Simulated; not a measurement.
# The cost of calculations on CH5BClFSi

CH5BClFSi (SMILES FBC([SiH3])Cl) has 10 atoms, and is taken here as neutral and with spin multiplicity 1. A run at the CCSD(T)/def2-TZVPP level (247 basis functions) took 2.8 min, on 4 threads of an Arm Neoverse V1. Every run below took under five minutes.

Neighbour distances include: C–Cl 1.79 Å, Si–C 1.90 Å, B–F 1.32 Å, B–C 1.55 Å. Single points, computed with an electronic-structure code. Each one ran with 4 threads of an Arm Neoverse V1.

| Method | Basis | Energy (hartree) | Correlation energy (hartree) | HOMO–LUMO gap (eV) | Dipole (D) | Wall time | Notes |
| --- | --- | --- | --- | --- | --- | --- | --- |
| BLYP-D4 | def2-TZVPP (247 functions) | −915.60171 | – | 4.65 | – | 2.5 s |  |
| revPBE-D4 | def2-TZVPP (247 functions) | −915.45830 | – | 4.72 | – | 2.3 s |  |
| B97M-V | def2-TZVPP (247 functions) | −915.41980 | – | 5.33 | – | 11 s |  |
| r²SCAN-D4 | def2-TZVPP (247 functions) | −915.49813 | – | 5.26 | 0.98 | 5.5 s | also forces |
| HSE06-D4 | def2-TZVPP (247 functions) | −915.16504 | – | 6.18 | – | 3.8 s |  |
| PBE0-D4 | def2-TZVPP (247 functions) | −915.18831 | – | 6.97 | – | 3.5 s |  |
| ωB97X-V | def2-TZVPP (247 functions) | −915.47613 | – | 11.56 | – | 9.0 s |  |
| PBE-QIDH | def2-TZVPP (247 functions) | −914.99393 | – | – | – | 6.5 s | 13 frozen orbitals |
| MP2 | def2-QZVPP (461 functions) | −914.41127 | −0.90176 | – | – | 35 s | 13 frozen orbitals |
| RPA@PBE | def2-TZVPP (247 functions) | −914.81196 | −1.39443 | – | – | 6.0 s | 13 frozen orbitals |
| CCSD(T) | def2-TZVPP (247 functions) | −914.39722 | −0.91688 | – | – | 2.8 min | 13 frozen orbitals |

With matching settings and hardware, PBE-QIDH/def2-TZVPP took about 2.6 times as long as BLYP-D4/def2-TZVPP, RPA@PBE/def2-TZVPP about 2.4 times and CCSD(T)/def2-TZVPP about 66 times. No ratio to BLYP-D4/def2-TZVPP is drawn for r²SCAN-D4/def2-TZVPP or MP2/def2-QZVPP, since the runs differ in settings.

The CCSD(T)/def2-TZVPP run was launched with `dft run in.yaml --threads 4 --pin off --events-out ev --progress --plain --max-ram 10444MiB`.

Times are wall-clock times, each measured once on a shared host, where other jobs can slow it. The program was a development build of December 2026, and later builds may differ in speed. Unless noted, its times include a search for a lower state from other starts. Results belong to these settings; their convergence is not shown here.
